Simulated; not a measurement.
# The cost of calculations on C2F2Ge

C2F2Ge (SMILES FC#[C][Ge][F]) has 5 atoms, and is taken here as neutral and with spin multiplicity 3, which need not be its ground state. A run at the PBE0/def2-TZVPD level (208 basis functions) took 23 s, on 1 thread of an Arm Neoverse V1.

Neighbour distances: Ge–F 1.77 Å, Ge–C 1.95 Å, C–F 1.27 Å, C–C 1.22 Å. Single point, computed with an electronic-structure code. Settings: def2-TZVPD (208 functions); unrestricted. PBE0 took 23 s on 1 thread of an Arm Neoverse V1. Result: energy −2352.31095 hartree.

Another geometry was used too. Neighbour distances: Ge–F 1.80 Å, Ge–C 1.98 Å, C–F 1.29 Å, C–C 1.21 Å. Single point, computed with an electronic-structure code. Settings: def2-SVP (88 functions); unrestricted; no search from other starts. r²SCAN-D4 took 4.8 s on 1 thread of an Arm Neoverse V1. Result: energy −2352.12026 hartree.

The PBE0/def2-TZVPD run was launched with `dft run input.yaml --threads 1 --pin off --max-ram 2610MiB --events-out events.jsonl --progress --plain --runs-dir runs`.

Times are wall-clock times, each measured once on a shared host, where other jobs can slow it. The times of the program are those of a development build of December 2026. Unless noted, its times include a search for a lower state from other starts. Results belong to these settings; their convergence is not shown here.
